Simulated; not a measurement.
# ZrCl2 at 10 levels of theory: results, times and hardware

ZrCl2 has 3 atoms, and is taken here as neutral and with spin multiplicity 7, which need not be its ground state. A run at the CCSDT(Q)/def2-SVP level (67 basis functions) finished in 60 s, on one NVIDIA H100 GPU and 2 threads of an AMD EPYC 7R13 (Zen 3).

Neighbour distances: Zr–Cl 2.54 Å. Single points, computed with an electronic-structure code. Settings: def2-SVP (67 functions); unrestricted; core potential.

| Method | Energy (hartree) | Correlation energy (hartree) | Dipole (D) | Wall time | Hardware | Notes |
| --- | --- | --- | --- | --- | --- | --- |
| PBE | −966.51067 | – | – | 24 s | 1 thread, AMD EPYC 7R13 (Zen 3) |  |
| revPBE | −966.74651 | – | – | 27 s | 1 thread, AMD EPYC 7R13 (Zen 3) |  |
| r²SCAN | −966.84008 | – | 4.20 | 61 s | 1 thread, AMD EPYC 7R13 (Zen 3) | also forces |
| HF | −965.00651 | – | – | 15 s | 1 thread, AMD EPYC 7R13 (Zen 3) |  |
| B3LYP | −966.90335 | – | – | 8.0 s | 1 thread, AMD EPYC 7R13 (Zen 3) |  |
| PBE0 | −966.54977 | – | 4.10 | 8.5 s | 1 thread, AMD EPYC 7R13 (Zen 3) | also forces |
| ωB97M-V | −966.71468 | – | 4.53 | 83 s | 1 thread, AMD EPYC 7R13 (Zen 3) | also forces |
| B2PLYP | −966.38661 | – | – | 35 s | 1 thread, AMD EPYC 7R13 (Zen 3) | 14 frozen orbitals |
| RPA@PBE | −965.51466 | −0.58253 | – | 27 s | 1 thread, AMD EPYC 7R13 (Zen 3) | 14 frozen orbitals |
| CCSDT(Q) | −965.33437 | −0.32785 | – | 60 s | 1 × NVIDIA H100 + 2 threads, AMD EPYC 7R13 (Zen 3) | 14 frozen orbitals |

No ratio to PBE is drawn for the higher levels, because of different hardware or settings or searches for a lower state. The T1 diagnostic reaches 0.087, so coupled cluster is less dependable here than usual.

The CCSDT(Q) run was launched with `dft run in.yaml --threads 2 --pin off --events-out ev --progress --plain --max-ram 24576MiB --backend cuda --devices 0, --max-vram 18GiB`.

Times are wall-clock times, each measured once on a shared host, where other jobs can slow it. Other jobs may have used the GPU too. The program was a development build of December 2026, and later builds may differ in speed. Unless noted, its times include a search for a lower state from other starts. Results belong to these settings; their convergence is not shown here.
